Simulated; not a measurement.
# AlGe2HCl at 2 levels of theory: results, times and hardware

AlGe2HCl (SMILES [Al][GeH]=[Ge+][Cl]) has 5 atoms, and is taken here with a charge of +1 and with spin multiplicity 3, which need not be its ground state. A run at the r²SCAN-D4/def2-SVP level (105 basis functions) finished in 17 s, on 1 thread of an Intel Xeon at 2.5 GHz (Skylake/Cascade Lake).

Neighbour distances: Ge–Ge 2.65 Å, Ge–Cl 2.07 Å, Al–Ge 2.46 Å, Ge–H 1.74 Å. Single points, run with an electronic-structure code. Settings: unrestricted. Hardware for each run: 1 thread of an Intel Xeon at 2.5 GHz (Skylake/Cascade Lake).

| Method | Basis | Energy (hartree) | Wall time | Notes |
| --- | --- | --- | --- | --- |
| r²SCAN-D4 | def2-SVP (105 functions) | −4856.15679 | 17 s | no search from other starts |
| HF | STO-3G (55 functions) | −4797.49410 | 12 s |  |

No ratio is drawn from the two times, since the runs differ in settings.

The r²SCAN-D4/def2-SVP run was launched with `dft run input.yaml --threads 1 --pin off --max-ram 2610MiB --events-out events.jsonl --progress --plain --runs-dir runs`.

Each time is the wall time of a single run on a host shared with other jobs, which makes it rough. The program was a development build of December 2026, and later builds may differ in speed. Unless noted, its times include a search for a lower state from other starts. Results belong to these settings; their convergence is not shown here.
